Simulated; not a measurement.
# SnHCl3: results and run times by method

SnHCl3 (SMILES [Cl][SnH]([Cl])[Cl]) has 5 atoms, and is taken here as neutral and with spin multiplicity 3, which need not be its ground state. A run at the PBE0/def2-TZVPD level (203 basis functions) needed 35 s, on 2 threads of an Intel Xeon 6975P-C (Granite Rapids). Every run below took under a minute.

Neighbour distances: Sn–Cl 2.33 Å, Sn–H 1.70 Å. Single point, run with an electronic-structure code. Settings: def2-TZVPD (203 functions); unrestricted; core potential. PBE0 took 35 s on 2 threads of an Intel Xeon 6975P-C (Granite Rapids). Result: energy −1595.04105 hartree.

Another geometry was used too. Neighbour distances: Sn–Cl 2.30 Å, Sn–H 1.74 Å. Single point, computed with an electronic-structure code. Settings: def2-SVP (85 functions); unrestricted; no search from other starts; core potential. r²SCAN-D4 took 1.4 s on 2 threads of an Intel Xeon 6975P-C (Granite Rapids). Result: energy −1595.00164 hartree.

The PBE0/def2-TZVPD run was launched with `dft run input.yaml --threads 2 --pin off --max-ram 5220MiB --events-out events.jsonl --progress --plain --runs-dir runs`.

Each time is the wall time of a single run on a shared host, where other jobs can slow it. The times of the program are those of a development build of December 2026. Unless noted, its times include a search for a lower state from other starts. Results belong to these settings; their convergence is not shown here.
